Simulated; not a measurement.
How long does CCSD(T) take for AlSi2H6?

AlSi2H6 has 9 atoms, and is taken here with a charge of +1 and with spin multiplicity 1. A run at the CCSD(T)/def2-TZVPP level (210 basis functions) needed 42 s, on 2 threads of an Intel Xeon Platinum 8259CL (Cascade Lake). Every run below took under a minute.

Neighbour distances: Al–Si 2.44 Å, Si–H 1.48 to 1.68 Å, Al–H 1.56 Å. Single points, run with an electronic-structure code. Settings: def2-TZVPP (210 functions). Hardware for each run: 2 threads of an Intel Xeon Platinum 8259CL (Cascade Lake).

Method     Energy (hartree)  Correlation energy (hartree)  HOMO–LUMO gap (eV)  Wall time  Notes
PBE-D4     −824.28495        –                             –                   4.1 s
r²SCAN-D4  −824.64059        –                             –                   7.0 s
B3LYP-D4   −824.80379        –                             –                   6.0 s
PBE0-D4    −824.36753        –                             4.56                5.5 s
ωB97M-V    −824.64252        –                             –                   12 s
CCSD(T)    −823.38465        −0.38107                      –                   42 s       15 frozen orbitals

On like hardware and at like settings, r²SCAN-D4 took about 1.7 times as long as PBE-D4, ωB97M-V about 2.9 times and CCSD(T) about 10 times.

The CCSD(T) run was launched with:
    dft run in.yaml --threads 2 --pin off --events-out ev --progress --plain --max-ram 4352MiB

Times are wall-clock times, each measured once on a host shared with other jobs, which makes it rough. The times of the program are those of a development build of December 2026. Unless noted, its times include a search for a lower state from other starts. The results hold for the settings shown, and need not be converged.
